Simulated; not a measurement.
# In2As2: results and run times by method

In2As2 has 4 atoms, and is taken here as neutral and with spin multiplicity 1. A run at the CCSD(T)/def2-TZVPP level (196 basis functions) needed 3.0 min, on 4 threads of an Arm Neoverse V1, building on an earlier run. Every run below took under five minutes.

Neighbour distances: In–As 2.88 Å, As–As 2.32 Å. Single points, run with an electronic-structure code. Settings: no search from other starts; core potential; started from an earlier run. Hardware for each run: 4 threads of an Arm Neoverse V1.

| Method | Basis | Energy (hartree) | Correlation energy (hartree) | HOMO–LUMO gap (eV) | Wall time | Notes |
| --- | --- | --- | --- | --- | --- | --- |
| PBE-D4 | def2-TZVP (196 functions) | −4851.49263 | – | 1.14 | 2.2 s |  |
| r²SCAN-D4 | def2-TZVP (196 functions) | −4852.25947 | – | 1.28 | 5.0 s |  |
| HF | def2-TZVP (196 functions) | −4846.91662 | – | 7.35 | 4.4 s |  |
| PBE0-D4 | def2-TZVP (196 functions) | −4851.60066 | – | 2.66 | 7.0 s | also forces |
| ωB97M-V | def2-TZVP (196 functions) | −4851.77576 | – | 6.31 | 12 s |  |
| MP2 | def2-TZVP (196 functions) | −4847.99040 | −1.07371 | – | 5.5 s | 26 frozen orbitals |
| RPA@PBE | def2-TZVP (196 functions) | −4848.33573 | −1.49355 | – | 6.5 s | 26 frozen orbitals |
| CCSD(T) | def2-TZVPP (196 functions) | −4848.00504 | −1.08835 | – | 3.0 min | 26 frozen orbitals |

No ratio to PBE-D4/def2-TZVP is drawn for the higher levels, because of different settings or a start from an earlier run.

The CCSD(T)/def2-TZVPP run was launched with `dft run in.yaml --threads 4 --pin off --events-out ev --progress --plain --max-ram 4787MiB`.

Times are wall-clock times, each measured once on a shared host, where other jobs can slow it. The times of the program are those of a development build of December 2026. Results belong to these settings; their convergence is not shown here.
